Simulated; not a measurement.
The cost of calculations on CH4BClSi

CH4BClSi has 8 atoms, and is taken here as neutral and with spin multiplicity 1. A run at the CCSD(T)/def2-TZVPP level (202 basis functions) took 64 s, on 2 threads of an Arm Neoverse V1. Every run below took under five minutes.

Neighbour distances include: Si–Cl 2.10 Å, Si–C 1.87 Å, B–C 1.37 Å, C–H 1.08 Å. No bond of normal length joins CH2BClSi and H2, which come within 2.58 Å. Single points, computed with an electronic-structure code. Settings: def2-TZVPP (202 functions). Each run used 2 threads of an Arm Neoverse V1.

Method     Energy (hartree)  Correlation energy (hartree)  HOMO–LUMO gap (eV)  Wall time  Notes
PBE-D4     −814.60114        –                             –                   2.3 s
r²SCAN-D4  −814.92959        –                             –                   4.9 s
B3LYP-D4   −815.08978        –                             –                   2.8 s
PBE0-D4    −814.67166        –                             4.62                3.3 s
ωB97M-V    −814.95473        –                             –                   11 s
CCSD(T)    −813.93544        −0.64602                      –                   64 s       12 frozen orbitals

At the same numerical settings on the same kind of machine, r²SCAN-D4 took about 2.2 times as long as PBE-D4, ωB97M-V about 4.9 times and CCSD(T) about 28 times.

The CCSD(T) run was launched with:
    dft run in.yaml --threads 2 --pin off --events-out ev --progress --plain --max-ram 4352MiB

Each time is the wall time of a single run on a host shared with other jobs, which makes it rough. The program was a development build of December 2026, and later builds may differ in speed. Unless noted, its times include a search for a lower state from other starts. Results belong to these settings; their convergence is not shown here.
